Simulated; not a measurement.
# How long does PBE0 take for Ga7P8H26?

Ga7P8H26 has 41 atoms, and is taken here with a charge of +2 and with spin multiplicity 2. A run at the PBE0-D4/def2-SVP level (498 basis functions) needed 15 s, on one NVIDIA H100 GPU and 2 threads of an AMD EPYC 7R13 (Zen 3). Every run below took under ten minutes.

Neighbour distances: Ga–P 2.35 to 2.45 Å, Ga–H 1.55 to 1.56 Å, P–H 1.42 Å. Single points, run with an electronic-structure code. Settings: def2-SVP (498 functions); unrestricted; no search from other starts; density fitting. Each one ran with one NVIDIA H100 GPU and 2 threads of an AMD EPYC 7R13 (Zen 3).

| Method | Energy (hartree) | Wall time | Notes |
| --- | --- | --- | --- |
| PBE-D4 | −16214.19359 | 11 s | started from an earlier run |
| HF | −16200.79050 | 9.5 s | started from an earlier run |
| PBE0-D4 | −16214.73761 | 15 s |  |

No ratio to PBE-D4 is drawn for PBE0-D4, since the runs differ in settings.

The starting geometry is the same as above. Geometry optimisation, run with an electronic-structure code. Settings: def2-SVP (498 functions); unrestricted; no search from other starts; density fitting. r²SCAN-D4 took 6.4 min on one NVIDIA H100 GPU and 2 threads of an AMD EPYC 7R13 (Zen 3). Result: energy −16217.28481 hartree.

The PBE0-D4 run was launched with `dft run in.yaml --threads 2 --pin off --events-out ev --progress --plain --max-ram 32768MiB --backend cuda --devices 0, --max-vram 18GiB`.

Times are wall-clock times, each measured once on a shared host, where other jobs can slow it. Other jobs may have used the GPU too. The times of the program are those of a development build of December 2026. Results belong to these settings; their convergence is not shown here.
